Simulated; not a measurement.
Timings for CoHCl2: PBE, CCSDT(Q) and more

CoHCl2 has 4 atoms, and is taken here as neutral and with spin multiplicity 5, which need not be its ground state. A run at the CCSDT(Q)/def2-SVP level (72 basis functions) finished in 49 s, on one NVIDIA H100 GPU and 2 threads of an AMD EPYC 7R13 (Zen 3).

Neighbour distances: Co–Cl 2.10 Å, Co–H 1.63 Å. Single points, computed with an electronic-structure code. Settings: def2-SVP (72 functions); unrestricted.

Method    Energy (hartree)  Correlation energy (hartree)  Wall time  Hardware                                            Notes
PBE       −2302.71356       –                             18 s       1 thread, AMD EPYC 7R13 (Zen 3)
revPBE    −2303.06157       –                             21 s       1 thread, AMD EPYC 7R13 (Zen 3)
r²SCAN    −2303.27009       –                             25 s       1 thread, AMD EPYC 7R13 (Zen 3)
HF        −2300.52633       –                             13 s       1 thread, AMD EPYC 7R13 (Zen 3)
B3LYP     −2303.38853       –                             7.0 s      1 thread, AMD EPYC 7R13 (Zen 3)
PBE0      −2302.78474       –                             8.0 s      1 thread, AMD EPYC 7R13 (Zen 3)
ωB97M-V   −2303.18883       –                             22 s       1 thread, AMD EPYC 7R13 (Zen 3)
B2PLYP    −2302.69970       –                             13 s       1 thread, AMD EPYC 7R13 (Zen 3)                     19 frozen orbitals
RPA@PBE   −2301.23469       −0.85446                      22 s       1 thread, AMD EPYC 7R13 (Zen 3)                     19 frozen orbitals
CCSD(T)   −2301.02375       −0.49742                      78 s       1 thread, AMD EPYC 7R13 (Zen 3)                     19 frozen orbitals
CCSDT(Q)  −2301.02939       −0.50305                      49 s       1 × NVIDIA H100 + 2 threads, AMD EPYC 7R13 (Zen 3)  19 frozen orbitals

No ratio to PBE is drawn for the higher levels, because of different hardware or searches for a lower state. CCSDT(Q) lies 5.64 millihartree below CCSD(T). The T1 diagnostic reaches 0.059, so coupled cluster is less dependable here than usual.

The CCSDT(Q) run was launched with:
    dft run in.yaml --threads 2 --pin off --events-out ev --progress --plain --max-ram 24576MiB --backend cuda --devices 0, --max-vram 18GiB

Times are wall-clock times, each measured once on a host shared with other jobs, which makes it rough. Other jobs may have used the GPU too. The times of the program are those of a development build of December 2026. Unless noted, its times include a search for a lower state from other starts. Results belong to these settings; their convergence is not shown here.
